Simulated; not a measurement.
# K2LaHgBi2 at 2 levels of theory: results, times and hardware

The system is a crystal of composition K2LaHgBi2. A run at the r²SCAN level (6 atoms, 6×6×4 k mesh) took 28 s, on 1 thread of an Arm Neoverse V2. Every run below took under a minute.

Starting cell: 6 atoms, space group P-3m1, edges of 5.624, 5.624 and 7.624 Å, angles of 90°, 90° and 120°, 34.81 Å³ per atom. Relaxation of cell and atoms, computed with an electronic-structure code. Further output: fields on a grid. Settings: plane waves to 420 eV with PAW; a 6×6×4 k mesh; no spin polarisation. PBE took 55 s on 1 thread of an Arm Neoverse V2. Result: relaxed volume 35.04 Å³/atom, no gap.

Another cell: 6 atoms, space group P-3m1, edges of 5.651, 5.651 and 7.602 Å, angles of 90°, 90° and 120°, 35.04 Å³ per atom. Single point with forces and stress, computed with an electronic-structure code. Settings: plane waves to 500 eV with PAW; a 6×6×4 k mesh; no spin polarisation. r²SCAN took 28 s on 1 thread of an Arm Neoverse V2. Result: no gap, pressure −0.6 GPa, largest force 0.101 eV/Å.

The r²SCAN run was launched with `dft run input.yaml --threads 1 --pin off --max-ram 2560MiB --backend cpu --events-out ev --progress --plain --runs-dir out`.

Times are wall-clock times, each measured once on a shared host, where other jobs can slow it. The times of the program are those of a development build of December 2026. The results hold for the settings shown, and need not be converged.
